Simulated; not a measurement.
What HF and r²SCAN cost for C4H5BClN

C4H5BClN (SMILES NC1=CBC=C1Cl) has 12 atoms, and is taken here as neutral and with spin multiplicity 1. A run at the r²SCAN-D4/def2-SVP level (127 basis functions) finished in 2.5 s, on 2 threads of an Intel Xeon Platinum 8259CL (Cascade Lake).

Neighbour distances include: C–Cl 1.73 Å, C–N 1.34 Å, C–C 1.33 to 1.50 Å, B–C 1.52 to 1.60 Å. Single points, run with an electronic-structure code. Each one ran with 2 threads of an Intel Xeon Platinum 8259CL (Cascade Lake).

Method     Basis                     Energy (hartree)  HOMO–LUMO gap (eV)  Wall time  Notes
r²SCAN-D4  def2-SVP (127 functions)  −694.71476        1.95                2.5 s      no search from other starts
HF         STO-3G (44 functions)     −685.15290        –                   0.42 s

No ratio is drawn from the two times, since the runs differ in settings.

The r²SCAN-D4/def2-SVP run was launched with:
    dft run input.yaml --threads 2 --pin off --max-ram 5220MiB --events-out events.jsonl --progress --plain --runs-dir runs

Times are wall-clock times, each measured once on a shared host, where other jobs can slow it. The times of the program are those of a development build of December 2026. Unless noted, its times include a search for a lower state from other starts. Results belong to these settings; their convergence is not shown here.
